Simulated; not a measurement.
# Timings for C8H15NSn: PBE, PBE0 and more

C8H15NSn has 25 atoms, and is taken here as neutral and with spin multiplicity 3, which need not be its ground state. A run at the PBE0-D4/def2-TZVP level (419 basis functions) needed 4.5 s, on one NVIDIA H100 GPU and 2 threads of an AMD EPYC 7R13 (Zen 3).

Neighbour distances include: Sn–N 2.08 Å, Sn–C 2.15 to 2.17 Å, C–N 1.45 Å, C–C 1.35 Å. Single points, run with an electronic-structure code. Settings: def2-TZVP (419 functions); unrestricted; no search from other starts; density fitting; core potential. Hardware for each run: one NVIDIA H100 GPU and 2 threads of an AMD EPYC 7R13 (Zen 3).
- PBE-D4 (started from an earlier run): 4.5 s; energy −582.34002 hartree
- r²SCAN-D4 (started from an earlier run): 5.5 s; energy −582.67495 hartree
- PBE0-D4: 4.5 s; energy −582.37385 hartree

No ratio to PBE-D4 is drawn for r²SCAN-D4 or PBE0-D4, because of different settings or a start from an earlier run.

The PBE0-D4 run was launched with `dft run in.yaml --threads 2 --pin off --events-out ev --progress --plain --max-ram 22528MiB --backend cuda --devices 0, --max-vram 18GiB`.

Each time is the wall time of a single run on a shared host, where other jobs can slow it. Other jobs may have used the GPU too. The times of the program are those of a development build of December 2026. The results hold for the settings shown, and need not be converged.
